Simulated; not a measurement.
Timings for CaSi2: PBE, CCSD(T) and more

CaSi2 has 3 atoms, and is taken here with a charge of −1 and with spin multiplicity 2. A run at the CCSD(T)/def2-TZVPD level (122 basis functions) needed 8.5 s, on 4 threads of an Arm Neoverse V1, building on an earlier run.

Neighbour distances: Ca–Si 2.72 Å, Si–Si 2.17 Å. Single points, computed with an electronic-structure code. Settings: def2-TZVPD (122 functions); unrestricted. Each run used 4 threads of an Arm Neoverse V1.

Method     Energy (hartree)  Correlation energy (hartree)  Wall time  Notes
PBE-D4     −1256.06369       –                             1.7 s      no search from other starts; started from an earlier run
r²SCAN-D4  −1256.47577       –                             11 s       no search from other starts; started from an earlier run
PBE0-D4    −1256.15006       –                             12 s
CCSD(T)    −1255.07349       −0.47721                      8.5 s      15 frozen orbitals; no search from other starts; started from an earlier run

No ratio to PBE-D4 is drawn for r²SCAN-D4, PBE0-D4 or CCSD(T), because of different settings or a start from an earlier run. The highest filled level lies above zero in at least one run, where the extra charge is then held only by the finite basis. ⟨S²⟩ of the unrestricted determinant reaches 1.66, against 0.75 for a pure spin state. The T1 diagnostic reaches 0.079, so coupled cluster is less dependable here than usual.

The CCSD(T) run was launched with:
    dft run in.yaml --threads 4 --pin off --events-out ev --progress --plain --max-ram 3916MiB

Times are wall-clock times, each measured once on a host shared with other jobs, which makes it rough. The times of the program are those of a development build of December 2026. Unless noted, its times include a search for a lower state from other starts. The results hold for the settings shown, and need not be converged.
